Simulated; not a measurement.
# C6H8O: results and run times by method

C6H8O (SMILES Cc1ccoc1C) has 15 atoms, and is taken here as neutral and with spin multiplicity 1. A run at the CCSD(T)/def2-SVP level (138 basis functions) finished in 40 s, on 2 threads of an Intel Xeon at 2.7 GHz. Every run below took under a minute.

Neighbour distances: C–O 1.36 Å, C–C 1.36 to 1.50 Å, C–H 1.09 to 1.10 Å. Single points, computed with an electronic-structure code. Each one ran with 2 threads of an Intel Xeon at 2.7 GHz.

| Method | Basis | Energy (hartree) | Correlation energy (hartree) | Wall time | Notes |
| --- | --- | --- | --- | --- | --- |
| MP2 | def2-TZVPP (329 functions) | −308.03688 | −1.21744 | 21 s | 7 frozen orbitals |
| CCSD(T) | def2-SVP (138 functions) | −307.56288 | −1.08511 | 40 s | 7 frozen orbitals |

No cost ratio is given, since the runs differ in settings.

Another geometry was used too. Neighbour distances: C–O 1.35 Å, C–C 1.36 to 1.49 Å, C–H 1.07 to 1.09 Å. Single point, run with an electronic-structure code. Settings: def2-SVP (138 functions); no search from other starts. r²SCAN-D4 took 2.3 s on 2 threads of an Intel Xeon at 2.7 GHz. Result: energy −308.25648 hartree, HOMO–LUMO gap 4.99 eV.

The CCSD(T)/def2-SVP run was launched with `dft run input.yaml --threads 2 --pin off --max-ram 5220MiB --events-out events.jsonl --progress --plain --runs-dir runs`.

Each time is the wall time of a single run on a shared host, where other jobs can slow it. The times of the program are those of a development build of December 2026. Unless noted, its times include a search for a lower state from other starts. Results belong to these settings; their convergence is not shown here.
